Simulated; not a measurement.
# C5H5ClO: results and run times by method

C5H5ClO (SMILES OC1=CC(Cl)C=C1) has 12 atoms, and is taken here as neutral and with spin multiplicity 1. A run at the r²SCAN-D4/def2-SVP level (127 basis functions) took 4.5 s, on 2 threads of an Intel Xeon at 2.5 GHz (Skylake/Cascade Lake). Every run below took under ten seconds.

Neighbour distances include: C–Cl 1.80 Å, C–O 1.35 Å, C–C 1.33 to 1.50 Å, O–H 0.96 Å. Single points, run with an electronic-structure code. Each run used 2 threads of an Intel Xeon at 2.5 GHz (Skylake/Cascade Lake).

| Method | Basis | Energy (hartree) | HOMO–LUMO gap (eV) | Wall time | Notes |
| --- | --- | --- | --- | --- | --- |
| r²SCAN-D4 | def2-SVP (127 functions) | −728.39833 | 3.40 | 4.5 s | no search from other starts |
| HF | STO-3G (44 functions) | −718.29378 | – | 0.70 s |  |

No ratio is drawn from the two times, since the runs differ in settings.

The r²SCAN-D4/def2-SVP run was launched with `dft run input.yaml --threads 2 --pin off --max-ram 5220MiB --events-out events.jsonl --progress --plain --runs-dir runs`.

Each time is the wall time of a single run on a shared host, where other jobs can slow it. The program was a development build of December 2026, and later builds may differ in speed. Unless noted, its times include a search for a lower state from other starts. Results belong to these settings; their convergence is not shown here.
